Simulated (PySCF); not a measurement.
# C3H12SSi2 at 2 levels of theory: results, times and hardware

C3H12SSi2 has 18 atoms, and is taken here as neutral and with spin multiplicity 1. An NMR calculation at the PBE0/pcSseg-1 level (183 basis functions) finished in 35 s in PySCF, on 1 thread of an Arm Neoverse V1.

Neighbour distances: Si–S 2.14 to 2.18 Å, Si–C 1.87 to 1.88 Å, Si–H 1.49 to 1.50 Å, C–H 1.10 Å. NMR calculations, run with PySCF 2.14.0 (with in-house routines). Settings: pcSseg-1 (183 functions); density fitting. Hardware for each run: 1 thread of an Arm Neoverse V1.
- KT2: 33 s; mean C shielding 180.8 ppm, mean H shielding 29.77 ppm, HOMO–LUMO gap 5.36 eV
- PBE0 (also field gradients and fields on a grid): 35 s; mean C shielding 182.3 ppm, mean H shielding 29.90 ppm, HOMO–LUMO gap 7.46 eV

No ratio is drawn from the two times, since the runs differ in settings.

Each time is the wall time of a single run on a shared host, where other jobs can slow it. Results belong to these settings; their convergence is not shown here.
